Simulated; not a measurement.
# C2H2Zn at 2 levels of theory: results, times and hardware

C2H2Zn (SMILES C#[C][ZnH]) has 5 atoms, and is taken here as neutral and with spin multiplicity 3, which need not be its ground state. A run at the PBE0/def2-TZVPD level (143 basis functions) needed 41 s, on 1 thread of an AMD EPYC (Zen 3).

Neighbour distances: Zn–C 1.86 Å, C–C 1.22 Å, Zn–H 1.53 Å, C–H 1.07 Å. Single point, computed with an electronic-structure code. Settings: def2-TZVPD (143 functions); unrestricted. PBE0 took 41 s on 1 thread of an AMD EPYC (Zen 3). Result: energy −1856.23270 hartree.

Another geometry was used too. Neighbour distances: Zn–C 1.92 Å, C–C 1.20 Å, Zn–H 1.49 Å, C–H 1.05 Å. Single point, run with an electronic-structure code. Settings: def2-SVP (69 functions); unrestricted; no search from other starts. r²SCAN-D4 took 65 s on 1 thread of an AMD EPYC (Zen 3). Result: energy −1856.16005 hartree.

The PBE0/def2-TZVPD run was launched with `dft run input.yaml --threads 1 --pin off --max-ram 2610MiB --events-out events.jsonl --progress --plain --runs-dir runs`.

Each time is the wall time of a single run on a shared host, where other jobs can slow it. The times of the program are those of a development build of December 2026. Unless noted, its times include a search for a lower state from other starts. The results hold for the settings shown, and need not be converged.
